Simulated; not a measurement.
# Timings for C2H2FLi2O: r²SCAN, CCSD(T) and more

C2H2FLi2O has 8 atoms, and is taken here as neutral and with spin multiplicity 2. A run at the CCSD(T)/def2-SVP level (84 basis functions) needed 12 s, on 2 threads of an Intel Xeon Platinum 8375C (Ice Lake). Every run below took under a minute.

Neighbour distances include: C–O 1.30 Å, C–C 1.33 Å, Li–F 1.70 Å, Li–O 1.84 Å. Single points, computed with an electronic-structure code. Settings: unrestricted. Each run used 2 threads of an Intel Xeon Platinum 8375C (Ice Lake).

| Method | Basis | Energy (hartree) | Correlation energy (hartree) | Dipole (D) | Wall time | Notes |
| --- | --- | --- | --- | --- | --- | --- |
| PBE0 | def2-TZVPD (206 functions) | −267.42018 | – | 2.21 | 6.0 s | also forces |
| MP2 | def2-TZVPP (190 functions) | −267.18544 | −0.87078 | – | 3.3 s | 4 frozen orbitals |
| CCSD(T) | def2-SVP (84 functions) | −266.68400 | −0.67745 | – | 12 s | 4 frozen orbitals |

No ratio to PBE0/def2-TZVPD is drawn for MP2/def2-TZVPP or CCSD(T)/def2-SVP, since the runs differ in settings.

Another geometry was used too. Neighbour distances include: C–O 1.28 Å, C–C 1.31 Å, Li–F 1.69 to 1.70 Å, Li–O 1.76 to 1.88 Å. Single point, computed with an electronic-structure code. Settings: def2-SVP (84 functions); unrestricted; no search from other starts. r²SCAN-D4 took 1.6 s on 2 threads of an Intel Xeon Platinum 8375C (Ice Lake). Result: energy −267.28310 hartree.

The CCSD(T)/def2-SVP run was launched with `dft run input.yaml --threads 2 --pin off --max-ram 4350MiB --events-out events.jsonl --progress --plain --runs-dir runs`.

Times are wall-clock times, each measured once on a shared host, where other jobs can slow it. The times of the program are those of a development build of December 2026. Unless noted, its times include a search for a lower state from other starts. Results belong to these settings; their convergence is not shown here.
